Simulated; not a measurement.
The cost of calculations on H2TeSO2

H2TeSO2 (SMILES O=S=O.[TeH2]) has 6 atoms, and is taken here as neutral and with spin multiplicity 1. A run at the CCSD(T)/def2-TZVPPD level (224 basis functions) finished in 75 s, on 4 threads of an Intel Xeon Platinum 8488C (Sapphire Rapids). Every run below took under five minutes.

Neighbour distances: S–O 1.44 Å, Te–H 1.66 Å. No bond of normal length joins SO2 and H2Te, which come within 3.44 Å. Single points, run with an electronic-structure code. Settings: core potential. Each run used 4 threads of an Intel Xeon Platinum 8488C (Sapphire Rapids).

Method     Basis                        Energy (hartree)  Correlation energy (hartree)  HOMO–LUMO gap (eV)  Wall time  Notes
PBE-D4     def2-TZVPPD (224 functions)  −817.61459        –                             –                   1.7 s
revPBE-D4  def2-TZVPPD (224 functions)  −817.87903        –                             –                   1.4 s
B97M-V     def2-TZVPPD (224 functions)  −817.76915        –                             –                   3.9 s
r²SCAN-D4  def2-TZVPPD (224 functions)  −817.93899        –                             –                   2.4 s
HSE06-D4   def2-TZVPPD (224 functions)  −817.62700        –                             –                   2.0 s
PBE0-D4    def2-TZVPPD (224 functions)  −817.64244        –                             4.20                2.1 s
ωB97M-V    def2-TZVPPD (224 functions)  −817.83494        –                             –                   5.5 s
B2PLYP     def2-TZVPPD (224 functions)  −817.53553        –                             –                   3.8 s      11 frozen orbitals
MP2        def2-QZVPPD (368 functions)  −816.83181        −1.35470                      –                   9.5 s      11 frozen orbitals
CCSD(T)    def2-TZVPPD (224 functions)  −816.62716        −1.17087                      –                   75 s       11 frozen orbitals

On like hardware and at like settings, ωB97M-V/def2-TZVPPD took about 3.3 times as long as PBE-D4/def2-TZVPPD, B2PLYP/def2-TZVPPD about 2.3 times and CCSD(T)/def2-TZVPPD about 45 times. No ratio to PBE-D4/def2-TZVPPD is drawn for MP2/def2-QZVPPD, since the runs differ in settings.

The CCSD(T)/def2-TZVPPD run was launched with:
    dft run in.yaml --threads 4 --pin off --events-out ev --progress --plain --max-ram 9574MiB

Each time is the wall time of a single run on a host shared with other jobs, which makes it rough. The times of the program are those of a development build of December 2026. Unless noted, its times include a search for a lower state from other starts. Results belong to these settings; their convergence is not shown here.
